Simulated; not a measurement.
What r²SCAN and CCSD(T) cost for GaN2H3IF

GaN2H3IF (SMILES N[NH][Ga]([F])[I]) has 8 atoms, and is taken here as neutral and with spin multiplicity 1. A run at the CCSD(T)/def2-SVP level (115 basis functions) needed 29 s, on 2 threads of an Arm Neoverse V1. Every run below took under a minute.

Neighbour distances include: Ga–I 2.46 Å, Ga–F 1.75 Å, Ga–N 1.81 Å, N–N 1.41 Å. Single points, run with an electronic-structure code. Settings: core potential. Hardware for each run: 2 threads of an Arm Neoverse V1.

Method   Basis                       Energy (hartree)  Correlation energy (hartree)  HOMO–LUMO gap (eV)  Dipole (D)  Wall time  Notes
PBE0     def2-TZVPD (254 functions)  −2433.42888       –                             5.92                1.29        15 s       also forces
MP2      def2-TZVPP (233 functions)  −2431.55589       −1.38849                      –                   –           8.7 s      16 frozen orbitals
CCSD(T)  def2-SVP (115 functions)    −2430.53781       −0.88882                      –                   –           29 s       16 frozen orbitals

No ratio to PBE0/def2-TZVPD is drawn for MP2/def2-TZVPP or CCSD(T)/def2-SVP, since the runs differ in settings.

Another geometry was used too. Neighbour distances include: Ga–I 2.52 Å, Ga–F 1.79 Å, Ga–N 1.97 Å, N–N 1.39 Å. Single point, run with an electronic-structure code. Settings: def2-SVP (115 functions); no search from other starts; core potential. r²SCAN-D4 took 2.8 s on 2 threads of an Arm Neoverse V1. Result: energy −2433.36990 hartree.

The CCSD(T)/def2-SVP run was launched with:
    dft run input.yaml --threads 2 --pin off --max-ram 4350MiB --events-out events.jsonl --progress --plain --runs-dir runs

Times are wall-clock times, each measured once on a shared host, where other jobs can slow it. The times of the program are those of a development build of December 2026. Unless noted, its times include a search for a lower state from other starts. Results belong to these settings; their convergence is not shown here.
